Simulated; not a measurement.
# PbF2: results and run times by method

PbF2 has 3 atoms, and is taken here with a charge of +1 and with spin multiplicity 2. A run at the CCSD(T)/def2-TZVPP level (112 basis functions) finished in 18 s, on 4 threads of an Arm Neoverse V1, building on an earlier run.

Neighbour distances: Pb–F 2.04 Å. Single points, computed with an electronic-structure code. Settings: unrestricted; core potential. Each one ran with 4 threads of an Arm Neoverse V1.

| Method | Basis | Energy (hartree) | Correlation energy (hartree) | Wall time | Notes |
| --- | --- | --- | --- | --- | --- |
| PBE-D4 | def2-TZVP (112 functions) | −392.17377 | – | 1.1 s | no search from other starts; started from an earlier run |
| r²SCAN-D4 | def2-TZVP (112 functions) | −392.32724 | – | 3.1 s | no search from other starts; started from an earlier run |
| PBE0-D4 | def2-TZVP (112 functions) | −392.11881 | – | 2.4 s |  |
| CCSD(T) | def2-TZVPP (112 functions) | −391.33361 | −0.86163 | 18 s | 6 frozen orbitals; no search from other starts; started from an earlier run |

No ratio to PBE-D4/def2-TZVP is drawn for r²SCAN-D4/def2-TZVP, PBE0-D4/def2-TZVP or CCSD(T)/def2-TZVPP, because of different settings or a start from an earlier run. The T1 diagnostic reaches 0.059, so coupled cluster is less dependable here than usual.

The CCSD(T)/def2-TZVPP run was launched with `dft run in.yaml --threads 4 --pin off --events-out ev --progress --plain --max-ram 3916MiB`.

Times are wall-clock times, each measured once on a shared host, where other jobs can slow it. The program was a development build of December 2026, and later builds may differ in speed. Unless noted, its times include a search for a lower state from other starts. The results hold for the settings shown, and need not be converged.
